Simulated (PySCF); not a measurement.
# Timings for C7H12: HCTH407 and PBE0

C7H12 (SMILES C#CCC(C)(C)C) has 19 atoms, and is taken here as neutral and with spin multiplicity 1. An NMR calculation at the PBE0/6-311G** level (198 basis functions) needed 26 s in PySCF, on 1 thread of an Arm Neoverse V1.

Neighbour distances: C–C 1.20 to 1.54 Å, C–H 1.05 to 1.09 Å. NMR calculations, computed with PySCF 2.14.0 (with in-house routines). Settings: density fitting. Each run used 1 thread of an Arm Neoverse V1.
- HCTH407 (6-31G*, 122 functions; continuum solvent, methanol; also field gradients): 15 s; mean C shielding 151.5 ppm, mean H shielding 31.02 ppm, HOMO–LUMO gap 6.94 eV
- PBE0 (6-311G**, 198 functions): 26 s; mean C shielding 144.1 ppm, mean H shielding 30.79 ppm, HOMO–LUMO gap 8.68 eV

No cost ratio is given, since the runs differ in settings.

Times are wall-clock times, each measured once on a host shared with other jobs, which makes it rough. Results belong to these settings; their convergence is not shown here.
